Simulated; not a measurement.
# Timings for Zn16NO15: PBE, HSE06 and more

The system is a supercell of composition Zn16NO15. A run at the HSE06 level (32 atoms, 1×1×1 shifted k mesh) finished in 5.1 min, on 8 threads of an Arm Neoverse N1, building on an earlier run. Every run below took under ten minutes.

Cell: 32 atoms, edges of 6.560, 6.560 and 10.588 Å, angles of 90°, 90° and 120°, 12.33 Å³ per atom. Single points with forces, computed with an electronic-structure code. Settings: a 1×1×1 shifted k mesh; spin-polarised; total moment held. Each run used 8 threads of an Arm Neoverse N1.
- LDA (plane waves to 420 eV with PAW (an earlier set)): 12 s; gap 0.12 eV, largest force 0.087 eV/Å, net moment 1.00 μB
- PBE (plane waves to 550 eV with PAW (an earlier set)): 17 s; gap 0.26 eV, largest force 0.023 eV/Å, net moment 1.00 μB
- r²SCAN (plane waves to 500 eV with PAW (an earlier set)): 26 s; gap 0.66 eV, largest force 0.273 eV/Å, net moment 1.00 μB
- HSE06 (plane waves to 420 eV with PAW (an earlier set); started from an earlier run; also populations, field gradients and analysis of states): 5.1 min; gap 1.79 eV, largest force 0.612 eV/Å, net moment 1.00 μB

No ratio to PBE is drawn for r²SCAN or HSE06, since the runs differ in settings. From LDA to HSE06 the gap goes from 0.12 to 1.79 eV. At one k point in this cell, the results of HSE06 may be off.

The HSE06 run was launched with `dft run input.yaml --threads 8 --pin off --max-ram 19783MiB --backend cpu --events-out ev --progress --plain --runs-dir out`.

Times are wall-clock times, each measured once on a shared host, where other jobs can slow it. The program was a development build of December 2026, and later builds may differ in speed. With spin, its times can include a search for a lower state. Gaps lie between the cell's highest filled and lowest empty level on the k mesh. The 1×1×1 mesh is coarse, and a denser one would cost more. The results hold for the settings shown, and need not be converged.
